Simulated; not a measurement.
# How long does CAM-B3LYP take for SiH5O3Cl?

SiH5O3Cl has 10 atoms, and is taken here as neutral and with spin multiplicity 1. A geometry optimisation at the CAM-B3LYP/def2-SVP level (103 basis functions) needed 68 s, on 4 threads of an Arm Neoverse V2. Every run below took under five minutes.

Neighbour distances at the start: Si–O 1.63 to 1.65 Å, Cl–H 1.31 Å, Si–H 1.45 Å, O–H 0.96 Å. No bond of normal length joins SiH4O3 and HCl, which come within 1.92 Å. Geometry optimisation, computed with an electronic-structure code. Settings: 6-31G* (93 functions). r²SCANh-D4 took 1.7 min on 2 threads of an Arm Neoverse V1. Result: energy −978.28283 hartree, dipole 2.25 D.

Neighbour distances at the start: Si–O 1.65 to 1.67 Å, Cl–H 1.33 Å, Si–H 1.47 Å, O–H 0.96 to 0.97 Å. No bond of normal length joins SiH4O3 and HCl, which come within 2.20 Å. Geometry optimisation, computed with an electronic-structure code. Settings: def2-SVP (103 functions). CAM-B3LYP took 68 s on 4 threads of an Arm Neoverse V2. Result: energy −978.05452 hartree, dipole 2.31 D.

The CAM-B3LYP/def2-SVP run was launched with `dft run input.yaml --threads 4 --pin off --max-ram 5120MiB --backend cpu --events-out ev --progress --plain --runs-dir out`.

Times are wall-clock times, each measured once on a host shared with other jobs, which makes it rough. The times of the program are those of a development build of December 2026. Unless noted, its times include a search for a lower state from other starts. Results belong to these settings; their convergence is not shown here.
